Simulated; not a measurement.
# Timings for C2H7GeNSi: PBE, CCSD(T) and more

C2H7GeNSi (SMILES [GeH3][NH]C1=C[SiH2]1) has 12 atoms, and is taken here as neutral and with spin multiplicity 1. A run at the CCSD(T)/def2-TZVPP level (281 basis functions) needed 4.4 min, on 4 threads of an Intel Xeon Platinum 8488C (Sapphire Rapids). Every run below took under five minutes.

Neighbour distances include: Ge–N 1.85 Å, Si–C 1.79 to 1.81 Å, C–N 1.35 Å, C–C 1.35 Å. Single points, run with an electronic-structure code. Hardware for each run: 4 threads of an Intel Xeon Platinum 8488C (Sapphire Rapids).

| Method | Basis | Energy (hartree) | Correlation energy (hartree) | HOMO–LUMO gap (eV) | Dipole (D) | Wall time | Notes |
| --- | --- | --- | --- | --- | --- | --- | --- |
| PBE-D4 | def2-TZVPP (281 functions) | −2501.03500 | – | 4.59 | 2.03 | 3.6 s | also forces |
| r²SCAN-D4 | def2-TZVPP (281 functions) | −2501.55467 | – | 5.09 | 2.00 | 6.5 s | also forces |
| B3LYP-D4 | def2-TZVPP (281 functions) | −2501.75472 | – | 6.05 | 1.88 | 8.5 s | also forces |
| PBE0-D4 | def2-TZVPP (281 functions) | −2501.12910 | – | 6.50 | – | 6.0 s |  |
| ωB97X-V | def2-TZVPP (281 functions) | −2501.38970 | – | 10.70 | – | 10 s |  |
| B2PLYP | def2-TZVPP (281 functions) | −2501.05812 | – | – | – | 10 s | 17 frozen orbitals |
| MP2 | def2-QZVPP (540 functions) | −2499.82316 | −1.21057 | – | – | 35 s | 17 frozen orbitals |
| CCSD(T) | def2-TZVPP (281 functions) | −2499.53836 | −0.98315 | – | – | 4.4 min | 17 frozen orbitals |

At the same numerical settings on the same kind of machine, r²SCAN-D4/def2-TZVPP took about 1.8 times as long as PBE-D4/def2-TZVPP, and B3LYP-D4/def2-TZVPP about 2.4 times. No ratio to PBE-D4/def2-TZVPP is drawn for the other higher levels, since the runs differ in settings.

The CCSD(T)/def2-TZVPP run was launched with `dft run in.yaml --threads 4 --pin off --events-out ev --progress --plain --max-ram 10444MiB`.

Each time is the wall time of a single run on a host shared with other jobs, which makes it rough. The program was a development build of December 2026, and later builds may differ in speed. Unless noted, its times include a search for a lower state from other starts. The results hold for the settings shown, and need not be converged.
